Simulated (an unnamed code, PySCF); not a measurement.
# The cost of calculations on C3H7BF2

C3H7BF2 (SMILES CCCB(F)F) has 13 atoms, and is taken here as neutral and with spin multiplicity 1. A run at the CCSD(T)/def2-SVP level (119 basis functions) took 34 s in the unnamed code, on 2 threads of an Intel Xeon at 2.5 GHz (Skylake/Cascade Lake).

Neighbour distances: B–F 1.33 Å, C–C 1.53 Å, B–C 1.56 Å, C–H 1.10 to 1.11 Å. Single points, computed with the unnamed code. Hardware for each run: 2 threads of an Intel Xeon at 2.5 GHz (Skylake/Cascade Lake).

| Method | Basis | Energy (hartree) | Correlation energy (hartree) | HOMO–LUMO gap (eV) | Dipole (D) | Wall time | Notes |
| --- | --- | --- | --- | --- | --- | --- | --- |
| PBE0 | def2-SVPD (182 functions) | −342.59660 | – | 9.42 | 1.81 | 11 s | also forces |
| MP2 | def2-TZVPP (284 functions) | −342.64428 | −1.11631 | – | – | 19 s | 6 frozen orbitals |
| CCSD(T) | def2-SVP (119 functions) | −342.07502 | −0.95227 | – | – | 34 s | 6 frozen orbitals |

No ratio to PBE0/def2-SVPD is drawn for MP2/def2-TZVPP or CCSD(T)/def2-SVP, since the runs differ in settings.

Another geometry was used too. Neighbour distances: B–F 1.32 Å, C–C 1.52 to 1.53 Å, B–C 1.58 Å, C–H 1.09 Å. NMR calculations, computed with PySCF 2.14.0 (with in-house routines). Settings: density fitting. Each one ran with 1 thread of an Arm Neoverse V1.

| Method | Basis | Mean C shielding (ppm) | Mean H shielding (ppm) | HOMO–LUMO gap (eV) | Notes |
| --- | --- | --- | --- | --- | --- |
| BP86 | aug-pcSseg-1 (219 functions) | 161.1 | 30.40 | 7.19 |  |
| PBE0 | pcSseg-1 (137 functions) | 167.4 | 30.59 | 9.81 | also field gradients |

Another geometry was used too. Neighbour distances: B–F 1.32 Å, C–C 1.52 to 1.54 Å, B–C 1.58 Å, C–H 1.09 Å. Single point, run with the unnamed code. Settings: def2-SVP (119 functions); no search from other starts. r²SCAN-D4 took 3.6 s on 2 threads of an Intel Xeon at 2.5 GHz (Skylake/Cascade Lake). Result: energy −342.76882 hartree.

The CCSD(T)/def2-SVP run was launched with `dft run input.yaml --threads 2 --pin off --max-ram 4350MiB --events-out events.jsonl --progress --plain --runs-dir runs`.

Each time is the wall time of a single run on a host shared with other jobs, which makes it rough. The times of the unnamed code are those of a development build of December 2026. Unless noted, its times include a search for a lower state from other starts. Results belong to these settings; their convergence is not shown here.
